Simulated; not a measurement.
# Timings for AlN2H4: r²SCAN, CCSD(T) and more

AlN2H4 (SMILES N=[N][AlH3-]) has 7 atoms, and is taken here with a charge of −1 and with spin multiplicity 1. A run at the CCSD(T)/def2-SVPD level (96 basis functions) finished in 7.8 s, on 1 thread of an Intel Xeon Platinum 8259CL (Cascade Lake). Every run below took under ten seconds.

Neighbour distances: Al–N 1.97 Å, N–N 1.25 Å, Al–H 1.64 to 1.65 Å, N–H 1.09 Å. Single points, run with an electronic-structure code. Hardware for each run: 1 thread of an Intel Xeon Platinum 8259CL (Cascade Lake).
- MP2 (def2-TZVPPD, 190 functions; 7 frozen orbitals): 6.9 s; energy −353.68265 hartree, correlation energy −0.52010 hartree
- CCSD(T) (def2-SVPD, 96 functions; 7 frozen orbitals): 7.8 s; energy −353.44765 hartree, correlation energy −0.49560 hartree

No ratio is drawn from the two times, since the runs differ in settings.

Another geometry was used too. Neighbour distances: Al–N 1.93 Å, N–N 1.21 Å, Al–H 1.60 to 1.62 Å, N–H 1.11 Å. Single point, computed with an electronic-structure code. Settings: def2-SVPD (96 functions); no search from other starts. r²SCAN-D4 took 2.1 s on 1 thread of an Intel Xeon Platinum 8259CL (Cascade Lake). Result: energy −354.06488 hartree.

The CCSD(T)/def2-SVPD run was launched with `dft run input.yaml --threads 1 --pin off --max-ram 2610MiB --events-out events.jsonl --progress --plain --runs-dir runs`.

Times are wall-clock times, each measured once on a host shared with other jobs, which makes it rough. The times of the program are those of a development build of December 2026. Unless noted, its times include a search for a lower state from other starts. The results hold for the settings shown, and need not be converged.
